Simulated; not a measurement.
# What r²SCAN and CCSD(T) cost for C6H4O2S

C6H4O2S (SMILES Oc1cc2occc2s1) has 13 atoms, and is taken here as neutral and with spin multiplicity 1. A run at the CCSD(T)/def2-SVP level (150 basis functions) took 54 s, on 4 threads of an Arm Neoverse V1.

Neighbour distances include: C–S 1.74 to 1.78 Å, C–O 1.35 to 1.37 Å, C–C 1.37 to 1.43 Å, O–H 0.97 Å. Single points, computed with an electronic-structure code. Each one ran with 4 threads of an Arm Neoverse V1.

| Method | Basis | Energy (hartree) | Correlation energy (hartree) | Wall time | Notes |
| --- | --- | --- | --- | --- | --- |
| MP2 | def2-TZVPP (346 functions) | −778.46626 | −1.57698 | 14 s | 13 frozen orbitals |
| CCSD(T) | def2-SVP (150 functions) | −777.67044 | −1.35936 | 54 s | 13 frozen orbitals |

No cost ratio is given, since the runs differ in settings.

Another geometry was used too. Neighbour distances include: C–S 1.73 to 1.76 Å, C–O 1.34 to 1.36 Å, C–C 1.36 to 1.41 Å, O–H 0.96 Å. Single point, run with an electronic-structure code. Settings: def2-SVP (150 functions); no search from other starts. r²SCAN-D4 took 2.5 s on 4 threads of an Arm Neoverse V1. Result: energy −779.00725 hartree.

The CCSD(T)/def2-SVP run was launched with `dft run input.yaml --threads 4 --pin off --max-ram 7830MiB --events-out events.jsonl --progress --plain --runs-dir runs`.

Each time is the wall time of a single run on a host shared with other jobs, which makes it rough. The times of the program are those of a development build of December 2026. Unless noted, its times include a search for a lower state from other starts. The results hold for the settings shown, and need not be converged.
